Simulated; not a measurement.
The cost of calculations on GeSb

The system is a crystal of composition GeSb. A relaxation of cell and atoms at the r²SCAN level (2 atoms, 14×14×8 k mesh) took 2.0 min, on 1 thread of an Arm Neoverse V1. Every run below took under five minutes.

Starting cell: 2 atoms, space group P4/mmm, edges of 2.945, 2.945 and 5.856 Å, angles of 90°, 25.39 Å³ per atom. Relaxations of cell and atoms, computed with an electronic-structure code. Settings: no spin polarisation.

Method  Basis        k mesh    Relaxed volume (Å³/atom)  Gap (eV)  Wall time  Hardware                         Notes
PBE     PAW, 420 eV  18×18×10  25.53                     none      48 s       1 thread, AMD EPYC 7R43 (Zen 3)
r²SCAN  PAW, 500 eV  14×14×8   24.80                     none      2.0 min    1 thread, Arm Neoverse V1        also fields on a grid

No ratio is drawn from the two times, since the runs differ in hardware and settings.

The r²SCAN run was launched with:
    dft run input.yaml --threads 1 --pin off --max-ram 2560MiB --backend cpu --events-out ev --progress --plain --runs-dir out

Times are wall-clock times, each measured once on a host shared with other jobs, which makes it rough. The times of the program are those of a development build of December 2026. The results hold for the settings shown, and need not be converged.
